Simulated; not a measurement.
# GeSiHF2 at 2 levels of theory: results, times and hardware

GeSiHF2 has 5 atoms, and is taken here with a charge of +1 and with spin multiplicity 1. A run at the r²SCAN-D4/def2-SVP level (83 basis functions) finished in 1.1 s, on 1 thread of an Intel Xeon 6975P-C (Granite Rapids).

Neighbour distances: Si–F 1.65 Å, Ge–H 1.62 Å. No bond of normal length joins SiF2 and GeH, which come within 2.37 Å. Single points, computed with an electronic-structure code. Each one ran with 1 thread of an Intel Xeon 6975P-C (Granite Rapids).

| Method | Basis | Energy (hartree) | HOMO–LUMO gap (eV) | Wall time | Notes |
| --- | --- | --- | --- | --- | --- |
| r²SCAN-D4 | def2-SVP (83 functions) | −2565.91468 | 3.52 | 1.1 s | no search from other starts |
| HF | STO-3G (38 functions) | −2533.83959 | – | 0.18 s |  |

No cost ratio is given, since the runs differ in settings.

The r²SCAN-D4/def2-SVP run was launched with `dft run input.yaml --threads 1 --pin off --max-ram 2610MiB --events-out events.jsonl --progress --plain --runs-dir runs`.

Each time is the wall time of a single run on a host shared with other jobs, which makes it rough. The program was a development build of December 2026, and later builds may differ in speed. Unless noted, its times include a search for a lower state from other starts. Results belong to these settings; their convergence is not shown here.
